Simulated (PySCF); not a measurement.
CH4F2NV: results and run times by method

CH4F2NV (SMILES [CH3][V](=[NH])([F])[F]) has 9 atoms, and is taken here as neutral and with spin multiplicity 1. A run at the CCSD(T)/6-31G* level (98 basis functions) finished in 2.5 min in PySCF, on 1 thread of an Intel Xeon at 2.7 GHz. Every run below took under five minutes.

Neighbour distances include: V–F 1.73 Å, V–N 1.60 Å, V–C 2.00 Å, N–H 1.01 Å. Single points, computed with PySCF 2.14.0.

Method   Basis                  Energy (hartree)  Correlation energy (hartree)  HOMO–LUMO gap (eV)  Dipole (D)  Wall time  Hardware                                                Notes
PBE      6-31G* (98 functions)  −1238.47908       –                             3.46                1.71        51 s       1 thread, Intel Xeon at 2.7 GHz
SVWN5    6-31G* (98 functions)  −1234.79403       –                             3.41                1.82        31 s       1 thread, Intel Xeon at 2.7 GHz
M06-L    6-31G* (98 functions)  −1238.93930       –                             3.78                1.81        75 s       1 thread, Intel Xeon at 2.7 GHz
r²SCAN   6-31G* (98 functions)  −1238.83648       –                             3.83                1.83        92 s       1 thread, Intel Xeon at 2.7 GHz
HF       3-21G (71 functions)   −1230.21699       –                             13.63               2.74        4.2 s      1 thread, Intel Xeon at 2.5 GHz (Skylake/Cascade Lake)
B3LYP    6-31G* (98 functions)  −1238.99463       –                             5.52                1.99        51 s       1 thread, Intel Xeon at 2.7 GHz
PBE0     6-31G* (98 functions)  −1238.45344       –                             6.08                2.04        41 s       1 thread, Intel Xeon at 2.7 GHz
ωB97M-V  6-31G* (98 functions)  −1238.79599       –                             10.88               2.07        2.9 min    1 thread, Arm Neoverse V2
B2PLYP   6-31G* (98 functions)  −1238.51997       –                             –                   –           38 s       1 thread, Arm Neoverse V2                               9 frozen orbitals
CCSD(T)  6-31G* (98 functions)  −1237.42188       −1.13863                      –                   –           2.5 min    1 thread, Intel Xeon at 2.7 GHz                         9 frozen orbitals

At the same numerical settings on the same kind of machine, r²SCAN/6-31G* took about 1.8 times as long as PBE/6-31G*, and PBE0/6-31G* about 0.82 times. A ratio under one can come from fewer iterations or a quieter host. No ratio to PBE/6-31G* is drawn for ωB97M-V/6-31G*, B2PLYP/6-31G* or CCSD(T)/6-31G*, because of different hardware or settings or possibly different loads on the hosts.

The CCSD(T)/6-31G* run was launched with:
    OMP_NUM_THREADS=1 python input.py

Times are wall-clock times, each measured once on a host shared with other jobs, which makes it rough. The results hold for the settings shown, and need not be converged.
